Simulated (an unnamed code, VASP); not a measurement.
# The cost of calculations on Cs2PdC2

The system is a crystal of composition Cs2PdC2. A relaxation of cell and atoms at the r²SCAN level (5 atoms, 4×4×4 k mesh) needed 22 s in the unnamed code, on 1 thread of an Intel Xeon 6975P-C (Granite Rapids).

Starting cell: 5 atoms, space group P-3m1, edges of 5.605, 5.605 and 5.206 Å, angles of 90°, 90° and 120°, 28.32 Å³ per atom. Relaxation of cell and atoms, run with the unnamed code. Settings: plane waves to 500 eV with PAW; a 4×4×4 k mesh; no spin polarisation. r²SCAN took 22 s on 1 thread of an Intel Xeon 6975P-C (Granite Rapids). Result: relaxed volume 29.47 Å³/atom, gap 1.89 eV.

Starting cell: 5 atoms, edges of 5.624, 5.624 and 5.298 Å, angles of 90°, 90° and 120°, 29.02 Å³ per atom. Relaxation of cell and atoms, computed with VASP 6.6.1. Settings: plane waves to 600 eV with PAW (C, Cs_sv, Pd); a 2×2×2 k mesh; no spin polarisation; PBE. Result: relaxed volume 30.38 Å³/atom, gap 1.74 eV.

The r²SCAN run was launched with `dft run input.yaml --threads 1 --pin off --max-ram 2560MiB --backend cpu --events-out ev --progress --plain --runs-dir out`.

Times are wall-clock times, each measured once on a host shared with other jobs, which makes it rough. The unnamed code was a development build of December 2026, and later builds may differ in speed. Gaps are read on the k mesh, which can miss the band edges. The results hold for the settings shown, and need not be converged.
